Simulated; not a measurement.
# C4H5BClN: results and run times by method

C4H5BClN (SMILES Bc1c[nH]cc1Cl) has 12 atoms, and is taken here as neutral and with spin multiplicity 1. A run at the r²SCAN-D4/def2-SVP level (127 basis functions) needed 4.5 s, on 2 threads of an AMD EPYC 7R43 (Zen 3). Every run below took under ten seconds.

Neighbour distances include: C–Cl 1.71 Å, C–N 1.35 to 1.37 Å, C–C 1.37 to 1.43 Å, B–C 1.53 Å. Single points, run with an electronic-structure code. Hardware for each run: 2 threads of an AMD EPYC 7R43 (Zen 3).
- r²SCAN-D4 (def2-SVP, 127 functions; no search from other starts): 4.5 s; energy −694.72906 hartree, HOMO–LUMO gap 3.73 eV
- HF (STO-3G, 44 functions): 0.63 s; energy −685.18676 hartree

No cost ratio is given, since the runs differ in settings.

The r²SCAN-D4/def2-SVP run was launched with `dft run input.yaml --threads 2 --pin off --max-ram 5220MiB --events-out events.jsonl --progress --plain --runs-dir runs`.

Each time is the wall time of a single run on a host shared with other jobs, which makes it rough. The program was a development build of December 2026, and later builds may differ in speed. Unless noted, its times include a search for a lower state from other starts. The results hold for the settings shown, and need not be converged.
